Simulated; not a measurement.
Timings for BH2SF: PBE, CCSD(T) and more

BH2SF has 5 atoms, and is taken here as neutral and with spin multiplicity 1. A run at the CCSD(T)/def2-TZVPP level (132 basis functions) took 8.5 s, on 2 threads of an Arm Neoverse V1.

Neighbour distances: B–S 1.60 Å, F–H 0.93 Å, B–H 1.17 Å. No bond of normal length joins BHS and HF, which come within 2.40 Å. Single points, computed with an electronic-structure code. Each run used 2 threads of an Arm Neoverse V1.

Method     Basis                       Energy (hartree)  Correlation energy (hartree)  HOMO–LUMO gap (eV)  Wall time  Notes
LDA        def2-TZVPP (132 functions)  −521.85428        –                             –                   0.60 s
PBE-D4     def2-TZVPP (132 functions)  −523.85748        –                             –                   0.95 s
B97M-V     def2-TZVPP (132 functions)  −524.03692        –                             –                   4.4 s
r²SCAN-D4  def2-TZVPP (132 functions)  −524.07726        –                             –                   2.2 s
B3LYP-D4   def2-TZVPP (132 functions)  −524.19545        –                             –                   1.1 s
PBE0-D4    def2-TZVPP (132 functions)  −523.89280        –                             7.35                1.2 s
ωB97M-V    def2-TZVPP (132 functions)  −524.10321        –                             –                   4.0 s
PBE-QIDH   def2-TZVPP (132 functions)  −523.79087        –                             –                   2.0 s      7 frozen orbitals
MP2        def2-QZVPP (244 functions)  −523.49689        −0.58306                      –                   4.8 s      7 frozen orbitals
RPA@PBE    def2-TZVPP (132 functions)  −523.72695        −0.86063                      –                   1.9 s      7 frozen orbitals
CCSD(T)    def2-TZVPP (132 functions)  −523.47858        −0.58126                      –                   8.5 s      7 frozen orbitals

At the same numerical settings on the same kind of machine, PBE-QIDH/def2-TZVPP took about 0.45 times as long as B97M-V/def2-TZVPP, RPA@PBE/def2-TZVPP about 0.42 times and CCSD(T)/def2-TZVPP about 2.0 times. A ratio under one can come from fewer iterations or a quieter host. No ratio to B97M-V/def2-TZVPP is drawn for MP2/def2-QZVPP, since the runs differ in settings.

The CCSD(T)/def2-TZVPP run was launched with:
    dft run in.yaml --threads 2 --pin off --events-out ev --progress --plain --max-ram 4352MiB

Times are wall-clock times, each measured once on a host shared with other jobs, which makes it rough. The times of the program are those of a development build of December 2026. Unless noted, its times include a search for a lower state from other starts. The results hold for the settings shown, and need not be converged.
